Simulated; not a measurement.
# Ge2H: results and run times by method

Ge2H has 3 atoms, and is taken here as neutral and with spin multiplicity 2. A run at the CCSDT(Q)/cc-pVDZ level (59 basis functions) took 54 s, on 1 thread of an Arm Neoverse V2. Every run below took under five minutes.

Neighbour distances: Ge–Ge 2.46 Å, Ge–H 1.59 Å. Single points, run with an electronic-structure code. Settings: cc-pVDZ (59 functions). Hardware for each run: 1 thread of an Arm Neoverse V2.

| Method | Energy (hartree) | Correlation energy (hartree) | Wall time | Notes |
| --- | --- | --- | --- | --- |
| BLYP | −4154.60189 | – | 9.5 s | unrestricted |
| PBE | −4153.84831 | – | 11 s | unrestricted |
| r²SCAN | −4154.44672 | – | 38 s | unrestricted |
| HF | −4151.19580 | – | 14 s | unrestricted |
| HSE06 | −4153.94960 | – | 13 s | unrestricted |
| PBE0 | −4153.94787 | – | 6.5 s | unrestricted |
| ωB97M-V | −4154.23964 | – | 28 s | unrestricted |
| B2PLYP | −4153.63600 | – | 8.5 s | 28 frozen orbitals; unrestricted |
| MP2 | −4151.32248 | −0.13552 | 8.5 s | 28 frozen orbitals; restricted open-shell; density fitting |
| RPA@PBE | −4151.43971 | −0.29188 | 16 s | 28 frozen orbitals; unrestricted |
| CCSD(T) | −4151.36686 | −0.17690 | 87 s | 28 frozen orbitals; unrestricted |
| CCSDT(Q) | −4151.36996 | −0.18291 | 54 s | 28 frozen orbitals; restricted open-shell |

No ratio to PBE is drawn for the higher levels, because of different settings or searches for a lower state. Some correlated runs don't start from the lowest Hartree–Fock determinant. ⟨S²⟩ of the unrestricted determinant reaches 1.51, against 0.75 for a pure spin state. The T1 diagnostic reaches 0.087, so coupled cluster is less dependable here than usual.

The CCSDT(Q) run was launched with `dft run in.yaml --threads 1 --pin off --events-out ev --progress --plain --max-ram 2393MiB`.

Times are wall-clock times, each measured once on a shared host, where other jobs can slow it. The program was a development build of December 2026, and later builds may differ in speed. Unless noted, its times include a search for a lower state from other starts. The results hold for the settings shown, and need not be converged.
